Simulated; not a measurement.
# BSnH2Cl: results and run times by method

BSnH2Cl (SMILES Cl[B]=[SnH2]) has 5 atoms, and is taken here as neutral and with spin multiplicity 1. A run at the r²SCAN-D4/def2-SVP level (68 basis functions) took 2.4 s, on 1 thread of an Intel Xeon at 2.5 GHz (Skylake/Cascade Lake). Every run below took under ten seconds.

Neighbour distances: B–Sn 2.27 Å, B–Cl 1.58 Å, Sn–H 1.83 to 1.85 Å. Single points, computed with an electronic-structure code. Each run used 1 thread of an Intel Xeon at 2.5 GHz (Skylake/Cascade Lake).

| Method | Basis | Energy (hartree) | HOMO–LUMO gap (eV) | Wall time | Notes |
| --- | --- | --- | --- | --- | --- |
| r²SCAN-D4 | def2-SVP (68 functions) | −700.34965 | 3.58 | 2.4 s | no search from other starts; core potential |
| HF | STO-3G (43 functions) | −6443.25287 | – | 1.2 s |  |

No cost ratio is given, since the runs differ in settings.

The r²SCAN-D4/def2-SVP run was launched with `dft run input.yaml --threads 1 --pin off --max-ram 2610MiB --events-out events.jsonl --progress --plain --runs-dir runs`.

Times are wall-clock times, each measured once on a shared host, where other jobs can slow it. The times of the program are those of a development build of December 2026. Unless noted, its times include a search for a lower state from other starts. Results belong to these settings; their convergence is not shown here.
